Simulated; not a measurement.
What PBE and CCSD(T) cost for CH5B2Si

CH5B2Si has 9 atoms, and is taken here with a charge of −1 and with spin multiplicity 1. A run at the CCSD(T)/def2-TZVPPD level (244 basis functions) took 5.0 min, on 2 threads of an Intel Xeon Platinum 8488C (Sapphire Rapids). Every run below took under ten minutes.

Neighbour distances include: B–Si 1.82 Å, B–C 1.59 Å, B–B 1.62 Å, Si–H 1.67 Å. Single points, computed with an electronic-structure code. Settings: def2-TZVPPD (244 functions). Each run used 2 threads of an Intel Xeon Platinum 8488C (Sapphire Rapids).

Method     Energy (hartree)  Correlation energy (hartree)  HOMO–LUMO gap (eV)  Wall time  Notes
PBE-D4     −380.02066        –                             –                   2.9 s
r²SCAN-D4  −380.21622        –                             –                   4.2 s
B3LYP-D4   −380.34971        –                             –                   3.2 s
PBE0-D4    −380.06147        –                             3.48                3.2 s
ωB97M-V    −380.22231        –                             –                   9.5 s
CCSD(T)    −379.62412        −0.58986                      –                   5.0 min    8 frozen orbitals

At the same numerical settings on the same kind of machine, r²SCAN-D4 took about 1.5 times as long as PBE-D4, ωB97M-V about 3.3 times and CCSD(T) about 110 times.

The CCSD(T) run was launched with:
    dft run in.yaml --threads 2 --pin off --events-out ev --progress --plain --max-ram 4352MiB

Times are wall-clock times, each measured once on a host shared with other jobs, which makes it rough. The program was a development build of December 2026, and later builds may differ in speed. Unless noted, its times include a search for a lower state from other starts. Results belong to these settings; their convergence is not shown here.
